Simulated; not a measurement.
How long does r²SCAN take for NbTe4?

The system is a crystal of composition NbTe4. A relaxation of cell and atoms at the r²SCAN level (10 atoms, 5×5×5 k mesh) finished in 1.8 min, on 4 threads of an Intel Xeon Platinum 8488C (Sapphire Rapids). Every run below took under five minutes.

Starting cell: 10 atoms, space group P4cc, edges of 6.551, 6.551 and 6.847 Å, angles of 90°, 29.38 Å³ per atom. Relaxations of cell and atoms, computed with an electronic-structure code. Settings: a 5×5×5 k mesh; no spin polarisation. Hardware for each run: 4 threads of an Intel Xeon Platinum 8488C (Sapphire Rapids).

Method  Basis                         Relaxed volume (Å³/atom)  Gap (eV)  Wall time
LDA     PAW (an earlier set), 420 eV  27.89                     none      56 s
PBE     PAW (an earlier set), 420 eV  30.44                     none      55 s
r²SCAN  PAW (an earlier set), 500 eV  30.36                     none      1.8 min

No ratio to PBE is drawn for r²SCAN, since the runs differ in settings.

The r²SCAN run was launched with:
    dft run input.yaml --threads 4 --pin off --max-ram 10240MiB --backend cpu --events-out ev --progress --plain --runs-dir out

Times are wall-clock times, each measured once on a host shared with other jobs, which makes it rough. The times of the program are those of a development build of December 2026. The results hold for the settings shown, and need not be converged.
